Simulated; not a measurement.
# Timings for C3H9NSi3: r²SCAN, CCSD(T) and more

C3H9NSi3 (SMILES N#C[SiH]1C[SiH2]C[SiH2]1) has 16 atoms, and is taken here as neutral and with spin multiplicity 1. A run at the CCSD(T)/def2-SVP level (155 basis functions) needed 24 s, on 4 threads of an Arm Neoverse V2. Every run below took under a minute.

Neighbour distances include: Si–Si 2.38 Å, Si–C 1.87 to 1.91 Å, C–N 1.16 Å, Si–H 1.49 Å. Single points, computed with an electronic-structure code. Hardware for each run: 4 threads of an Arm Neoverse V2.
- MP2 (def2-TZVPP, 376 functions; 19 frozen orbitals): 11 s; energy −1041.26169 hartree, correlation energy −1.04201 hartree
- CCSD(T) (def2-SVP, 155 functions; 19 frozen orbitals): 24 s; energy −1040.67189 hartree, correlation energy −0.95617 hartree

No cost ratio is given, since the runs differ in settings.

Another geometry was used too. Neighbour distances include: Si–Si 2.32 Å, Si–C 1.87 to 1.92 Å, C–N 1.15 Å, Si–H 1.47 Å. Single point, run with an electronic-structure code. Settings: def2-SVP (155 functions); no search from other starts. r²SCAN-D4 took 2.0 s on 4 threads of an Arm Neoverse V2. Result: energy −1042.39700 hartree.

The CCSD(T)/def2-SVP run was launched with `dft run input.yaml --threads 4 --pin off --max-ram 7830MiB --events-out events.jsonl --progress --plain --runs-dir runs`.

Each time is the wall time of a single run on a host shared with other jobs, which makes it rough. The times of the program are those of a development build of December 2026. Unless noted, its times include a search for a lower state from other starts. The results hold for the settings shown, and need not be converged.
